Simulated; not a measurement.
# How long does ωB97M-V take for C24H8ClMnN16?

C24H8ClMnN16 has 50 atoms, and is taken here with a charge of +1 and with spin multiplicity 2. A run at the ωB97M-V/6-31G* level (628 basis functions) needed 3.4 min, on one NVIDIA H100 GPU and 2 threads of an AMD EPYC 7R13 (Zen 3). Every run below took under five minutes.

Neighbour distances include: Mn–Cl 2.27 Å, Mn–N 1.99 Å, C–N 1.32 to 1.38 Å, C–C 1.41 to 1.46 Å. Single points with forces, run with an electronic-structure code. Settings: restricted open-shell; density fitting. Hardware for each run: one NVIDIA H100 GPU and 2 threads of an AMD EPYC 7R13 (Zen 3).
- CAM-B3LYP (def2-SVP, 649 functions): 4.1 min; energy −3403.95018 hartree
- ωB97M-V (6-31G*, 628 functions): 3.4 min; energy −3405.67780 hartree

No cost ratio is given, since the runs differ in settings.

The ωB97M-V/6-31G* run was launched with `dft run in.yaml --threads 2 --pin off --events-out ev --progress --plain --max-ram 22528MiB --backend cuda --devices 0, --max-vram 18GiB`.

Each time is the wall time of a single run on a shared host, where other jobs can slow it. Other jobs may have used the GPU too. The times of the program are those of a development build of December 2026. Unless noted, its times include a search for a lower state from other starts. The results hold for the settings shown, and need not be converged.
